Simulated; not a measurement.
How long does CCSD(T) take for C3H6BrNSi?

C3H6BrNSi (SMILES N#CC[SiH2]CBr) has 12 atoms, and is taken here as neutral and with spin multiplicity 1. A run at the CCSD(T)/def2-SVP level (136 basis functions) needed 13 s, on 2 threads of an Intel Xeon 6975P-C (Granite Rapids). Every run below took under a minute.

Neighbour distances include: C–Br 1.97 Å, Si–C 1.90 to 1.92 Å, C–N 1.17 Å, C–C 1.45 Å. Single points, run with an electronic-structure code. Each run used 2 threads of an Intel Xeon 6975P-C (Granite Rapids).

Method   Basis                       Energy (hartree)  Correlation energy (hartree)  Wall time  Notes
MP2      def2-TZVPP (298 functions)  −3034.05554       −1.08343                      11 s       18 frozen orbitals
CCSD(T)  def2-SVP (136 functions)    −3033.32635       −0.96909                      13 s       18 frozen orbitals

No ratio is drawn from the two times, since the runs differ in settings.

Another geometry was used too. Neighbour distances include: C–Br 1.95 Å, Si–C 1.91 to 1.92 Å, C–N 1.14 Å, C–C 1.43 Å. Single point, run with an electronic-structure code. Settings: def2-SVP (136 functions); no search from other starts. r²SCAN-D4 took 1.6 s on 2 threads of an Intel Xeon 6975P-C (Granite Rapids). Result: energy −3035.64940 hartree, HOMO–LUMO gap 5.71 eV.

The CCSD(T)/def2-SVP run was launched with:
    dft run input.yaml --threads 2 --pin off --max-ram 5220MiB --events-out events.jsonl --progress --plain --runs-dir runs

Times are wall-clock times, each measured once on a host shared with other jobs, which makes it rough. The program was a development build of December 2026, and later builds may differ in speed. Unless noted, its times include a search for a lower state from other starts. The results hold for the settings shown, and need not be converged.
